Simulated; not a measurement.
# Timings for Cr2CoS4: PBE and r²SCAN

The system is a crystal of composition Cr2CoS4. A run at the r²SCAN level (14 atoms, 5×5×5 k mesh) took 19 s, on 4 threads of an Intel Xeon Platinum 8488C (Sapphire Rapids). Every run below took under five minutes.

Cell: 14 atoms, space group Fd-3m, edges of 7.000 Å, angles of 60°, 17.33 Å³ per atom. Single points with forces and stress, computed with an electronic-structure code.

| Method | Basis | k mesh | Gap (eV) | Pressure (GPa) | Largest force (eV/Å) | Net moment (μB) | Wall time | Hardware | Notes |
| --- | --- | --- | --- | --- | --- | --- | --- | --- | --- |
| PBE | PAW, 420 eV | 4×4×4 | 0.12 | −0.6 | 0.670 | 6.01 | 2.0 min | 1 thread, Intel Xeon at 2.5 GHz (Skylake/Cascade Lake) | spin-polarised; also populations |
| r²SCAN | PAW (an earlier set), 500 eV | 5×5×5 | 0.03 | −12.3 | 1.226 | – | 19 s | 4 threads, Intel Xeon Platinum 8488C (Sapphire Rapids) | no spin polarisation |

No cost ratio is given, since the runs differ in hardware and settings. The forces show that the atoms are well away from equilibrium.

The r²SCAN run was launched with `dft run input.yaml --threads 4 --pin off --max-ram 10240MiB --backend cpu --events-out ev --progress --plain --runs-dir out`.

Times are wall-clock times, each measured once on a shared host, where other jobs can slow it. The times of the program are those of a development build of December 2026. With spin, its times can include a search for a lower state. Gaps are read on the k mesh, which can miss the band edges. Some runs may not have reached the lowest state. Results belong to these settings; their convergence is not shown here.
